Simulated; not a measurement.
# How long does r²SCAN take for C8H7B?

C8H7B (SMILES C#CC1=CC=C(C=C)B1) has 16 atoms, and is taken here as neutral and with spin multiplicity 1. A run at the r²SCAN-D4/def2-SVP level (161 basis functions) needed 7.5 s, on 2 threads of an Intel Xeon at 2.5 GHz (Skylake/Cascade Lake). Every run below took under ten seconds.

Neighbour distances: C–C 1.20 to 1.46 Å, B–C 1.58 to 1.59 Å, C–H 1.05 to 1.08 Å, B–H 1.16 Å. Single points, computed with an electronic-structure code. Hardware for each run: 2 threads of an Intel Xeon at 2.5 GHz (Skylake/Cascade Lake).
- r²SCAN-D4 (def2-SVP, 161 functions; no search from other starts): 7.5 s; energy −333.31638 hartree, HOMO–LUMO gap 1.18 eV
- HF (STO-3G, 52 functions): 1.2 s; energy −327.49112 hartree

No ratio is drawn from the two times, since the runs differ in settings.

The r²SCAN-D4/def2-SVP run was launched with `dft run input.yaml --threads 2 --pin off --max-ram 5220MiB --events-out events.jsonl --progress --plain --runs-dir runs`.

Times are wall-clock times, each measured once on a shared host, where other jobs can slow it. The program was a development build of December 2026, and later builds may differ in speed. Unless noted, its times include a search for a lower state from other starts. Results belong to these settings; their convergence is not shown here.
